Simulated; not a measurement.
# CH6O3Zr: results and run times by method

CH6O3Zr has 11 atoms, and is taken here as neutral and with spin multiplicity 1. A geometry optimisation at the PBE0-D4/def2-TZVP level (200 basis functions) finished in 63 s, on 4 threads of an Arm Neoverse V1. Every run below took under five minutes.

Neighbour distances include: Zr–O 1.89 Å, Zr–C 2.23 Å, Zr–H 2.55 to 2.57 Å, O–H 0.96 to 0.97 Å. Single points, run with an electronic-structure code. Each one ran with 2 threads of an Intel Xeon Platinum 8488C (Sapphire Rapids).
- r²SCAN-D4 (def2-SVP, 117 functions; no search from other starts; core potential): 1.8 s; energy −314.29873 hartree, HOMO–LUMO gap 5.16 eV
- HF (STO-3G, 53 functions): 0.42 s; energy −3765.86735 hartree

No ratio is drawn from the two times, since the runs differ in settings.

Neighbour distances at the start include: Zr–O 1.89 Å, Zr–C 2.23 Å, Zr–H 2.55 to 2.56 Å, O–H 0.97 Å. Geometry optimisation, computed with an electronic-structure code. Settings: def2-TZVP (200 functions); core potential. PBE0-D4 took 63 s on 4 threads of an Arm Neoverse V1. Result: energy −314.46178 hartree, dipole 2.50 D.

The PBE0-D4/def2-TZVP run was launched with `dft run in.yaml --threads 4 --pin off --events-out ev --progress --plain --max-ram 10444MiB`.

Times are wall-clock times, each measured once on a shared host, where other jobs can slow it. The times of the program are those of a development build of December 2026. Unless noted, its times include a search for a lower state from other starts. Results belong to these settings; their convergence is not shown here.
